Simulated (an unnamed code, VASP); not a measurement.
What r²SCAN cost for TaSi

The system is a crystal of composition TaSi. A relaxation of cell and atoms at the r²SCAN level (2 atoms, 14×14×12 k mesh) needed 59 s in the unnamed code, on 1 thread of an Arm Neoverse V2.

Starting cell: 2 atoms, space group P4/mmm, edges of 2.867, 2.867 and 3.715 Å, angles of 90°, 15.27 Å³ per atom. Relaxation of cell and atoms, computed with the unnamed code. Settings: plane waves to 500 eV with PAW; a 14×14×12 k mesh; no spin polarisation. r²SCAN took 59 s on 1 thread of an Arm Neoverse V2. Result: relaxed volume 15.31 Å³/atom, no gap.

Starting cell: 2 atoms, space group P4/mmm, edges of 2.954, 2.954 and 3.584 Å, angles of 90°, 15.64 Å³ per atom. Relaxation of cell and atoms, computed with VASP 6.6.1. Settings: plane waves to 600 eV with PAW (Si, Ta_pv); a 14×14×12 k mesh; no spin polarisation; PBE. Result: relaxed volume 15.63 Å³/atom, no gap.

The r²SCAN run was launched with:
    dft run input.yaml --threads 1 --pin off --max-ram 2560MiB --backend cpu --events-out ev --progress --plain --runs-dir out

Each time is the wall time of a single run on a shared host, where other jobs can slow it. The times of the unnamed code are those of a development build of December 2026. The results hold for the settings shown, and need not be converged.
